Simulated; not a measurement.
# C3H4N2 at 11 levels of theory: results, times and hardware

C3H4N2 has 9 atoms, and is taken here as neutral and with spin multiplicity 1. A run at the CCSD(T)/def2-TZVPP level (211 basis functions) took 3.0 min, on 2 threads of an Arm Neoverse N1. Every run below took under five minutes.

Neighbour distances: C–N 1.32 to 1.49 Å, C–C 1.37 to 1.72 Å, N–H 1.00 to 1.03 Å, C–H 1.09 Å. Single points, computed with an electronic-structure code. Each one ran with 2 threads of an Arm Neoverse N1.

| Method | Basis | Energy (hartree) | Correlation energy (hartree) | HOMO–LUMO gap (eV) | Dipole (D) | Wall time | Notes |
| --- | --- | --- | --- | --- | --- | --- | --- |
| LDA | def2-TZVPP (211 functions) | −224.19996 | – | 2.42 | – | 2.4 s |  |
| BLYP-D4 | def2-TZVPP (211 functions) | −226.08860 | – | 2.64 | – | 4.0 s |  |
| B97M-V | def2-TZVPP (211 functions) | −226.14046 | – | 3.41 | – | 18 s |  |
| r²SCAN-D4 | def2-TZVPP (211 functions) | −226.02317 | – | 3.14 | 5.56 | 10 s | also forces |
| HSE06-D4 | def2-TZVPP (211 functions) | −225.87929 | – | 4.23 | – | 6.0 s |  |
| PBE0-D4 | def2-TZVPP (211 functions) | −225.89146 | – | 5.02 | – | 4.9 s |  |
| ωB97X-V | def2-TZVPP (211 functions) | −226.08048 | – | 9.77 | – | 15 s |  |
| B2PLYP | def2-TZVPP (211 functions) | −225.96100 | – | – | – | 11 s | 5 frozen orbitals |
| MP2 | def2-QZVPP (405 functions) | −225.68507 | −0.92662 | – | – | 40 s | 5 frozen orbitals |
| RPA@PBE | def2-TZVPP (211 functions) | −226.06541 | −1.37036 | – | – | 13 s | 5 frozen orbitals |
| CCSD(T) | def2-TZVPP (211 functions) | −225.67911 | −0.93080 | – | – | 3.0 min | 5 frozen orbitals |

With matching settings and hardware, B2PLYP/def2-TZVPP took about 4.5 times as long as LDA/def2-TZVPP, RPA@PBE/def2-TZVPP about 5.3 times and CCSD(T)/def2-TZVPP about 77 times. No ratio to LDA/def2-TZVPP is drawn for r²SCAN-D4/def2-TZVPP or MP2/def2-QZVPP, since the runs differ in settings.

The CCSD(T)/def2-TZVPP run was launched with `dft run in.yaml --threads 2 --pin off --events-out ev --progress --plain --max-ram 4352MiB`.

Each time is the wall time of a single run on a shared host, where other jobs can slow it. The times of the program are those of a development build of December 2026. Unless noted, its times include a search for a lower state from other starts. The results hold for the settings shown, and need not be converged.
